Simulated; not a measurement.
# The cost of calculations on LuRh2Si2

The system is a crystal of composition LuRh2Si2. A run at the r²SCAN level (5 atoms, 12×12×6 k mesh) finished in 1.8 min, on 1 thread of an Arm Neoverse N1. Every run below took under five minutes.

Cell: 5 atoms, space group P-3m1, edges of 3.956, 3.956 and 6.525 Å, angles of 90°, 90° and 120°, 17.69 Å³ per atom. Single points with forces and stress, run with an electronic-structure code. Settings: a 12×12×6 k mesh; no spin polarisation. Hardware for each run: 1 thread of an Arm Neoverse N1.

| Method | Basis | Gap (eV) | Pressure (GPa) | Largest force (eV/Å) | Wall time | Notes |
| --- | --- | --- | --- | --- | --- | --- |
| PBE | PAW, 420 eV | none | 0.0 | 0.002 | 3.3 min | also bands on a path, DOS, Bader charges, populations and fields on a grid |
| r²SCAN | PAW, 500 eV | none | −2.6 | 0.232 | 1.8 min |  |

No cost ratio is given, since the runs differ in settings.

The r²SCAN run was launched with `dft run input.yaml --threads 1 --pin off --max-ram 2560MiB --backend cpu --events-out ev --progress --plain --runs-dir out`.

Times are wall-clock times, each measured once on a shared host, where other jobs can slow it. The times of the program are those of a development build of December 2026. The results hold for the settings shown, and need not be converged.
